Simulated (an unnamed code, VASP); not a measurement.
# S6O12 at 2 levels of theory: results, times and hardware

The system is a disordered cell of composition S6O12. A run at the r²SCAN-D3(BJ) level (18 atoms, 1×1×1 k mesh) took 4.3 min in VASP, with 1 MPI rank on an Intel Xeon Platinum 8488C (Sapphire Rapids).

Starting cell: 18 atoms, edges of 7.366 Å, angles of 90°, 22.20 Å³ per atom. Relaxation of the atoms, run with the unnamed code. Further output: fields on a grid. Settings: plane waves to 420 eV with PAW; a 1×1×1 k mesh; no spin polarisation. PBE-D3(BJ) result: gap 2.72 eV.

Another structure of this composition: 18 atoms, edges of 7.629 Å, angles of 90°, 24.67 Å³ per atom. Single point with forces and stress, computed with VASP 6.6.1. Settings: plane waves to 520 eV with PAW (O, S); a 1×1×1 k mesh; no spin polarisation. r²SCAN-D3(BJ) took 4.3 min with 1 MPI rank on an Intel Xeon Platinum 8488C (Sapphire Rapids). Result: pressure −0.5 GPa, largest force 3.510 eV/Å.

The forces show that the atoms are well away from equilibrium. The time of r²SCAN-D3(BJ) includes a first step with PBE, which took 48 s.

Each step of the r²SCAN-D3(BJ) run was launched with `mpirun -np 1 vasp_gam > vasp.out`.

Each time is the wall time of a single run on a host shared with other jobs, which makes it rough. The unnamed code was a development build of December 2026. Gaps lie between the cell's highest filled and lowest empty level on the k mesh. The 1×1×1 mesh is coarse, and a denser one would cost more. The results hold for the settings shown, and need not be converged.
